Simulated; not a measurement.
# What HF and r²SCAN cost for CH5FNSi

CH5FNSi (SMILES N[CH][SiH2]F) has 9 atoms, and is taken here as neutral and with spin multiplicity 2. A run at the r²SCAN-D4/def2-SVP level (85 basis functions) took 1.1 s, on 2 threads of an Intel Xeon 6975P-C (Granite Rapids). Every run below took under ten seconds.

Neighbour distances include: Si–F 1.62 Å, Si–C 1.84 Å, C–N 1.38 Å, Si–H 1.46 Å. Single points, run with an electronic-structure code. Settings: unrestricted. Each one ran with 2 threads of an Intel Xeon 6975P-C (Granite Rapids).
- r²SCAN-D4 (def2-SVP, 85 functions; no search from other starts): 1.1 s; energy −484.83993 hartree
- HF (STO-3G, 29 functions): 0.10 s; energy −477.65216 hartree

No cost ratio is given, since the runs differ in settings.

The r²SCAN-D4/def2-SVP run was launched with `dft run input.yaml --threads 2 --pin off --max-ram 4350MiB --events-out events.jsonl --progress --plain --runs-dir runs`.

Times are wall-clock times, each measured once on a shared host, where other jobs can slow it. The times of the program are those of a development build of December 2026. Unless noted, its times include a search for a lower state from other starts. The results hold for the settings shown, and need not be converged.
